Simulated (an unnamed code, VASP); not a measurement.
TaGaO4: results and run times by method

The system is a periodic cell of composition TaGaO4. A run at the r²SCAN level (24 atoms, 4×3×5 k mesh) took 3.2 min in the unnamed code, on 1 thread of an Arm Neoverse V2.

Cell: 24 atoms, space group Pna2_1, edges of 5.641, 9.376 and 5.004 Å, angles of 90°, 11.03 Å³ per atom. Single points with forces, stress, populations and field gradients, computed with the unnamed code. Settings: a 4×3×5 k mesh; no spin polarisation. Each run used 1 thread of an Arm Neoverse V2.

Method  Basis        Gap (eV)  Pressure (GPa)  Largest force (eV/Å)  Wall time  Notes
PBE     PAW, 420 eV  3.22      −0.8            0.122                 87 s
r²SCAN  PAW, 500 eV  3.67      −8.2            0.249                 3.2 min    also fields on a grid

No cost ratio is given, since the runs differ in settings.

The cell is the same as above. Single point with forces, stress and field gradients, computed with VASP 6.6.1. Settings: plane waves to 580 eV with PAW (Ga_d, O, Ta_pv); a 4×3×5 k mesh; no spin polarisation. r²SCAN result: gap 3.65 eV, pressure −6.9 GPa, largest force 0.154 eV/Å.

The r²SCAN (unnamed code) run was launched with:
    dft run input.yaml --threads 1 --pin off --max-ram 2560MiB --backend cpu --events-out ev --progress --plain --runs-dir out

Each time is the wall time of a single run on a shared host, where other jobs can slow it. The unnamed code was a development build of December 2026, and later builds may differ in speed. Gaps are read on the k mesh, which can miss the band edges. Results belong to these settings; their convergence is not shown here.
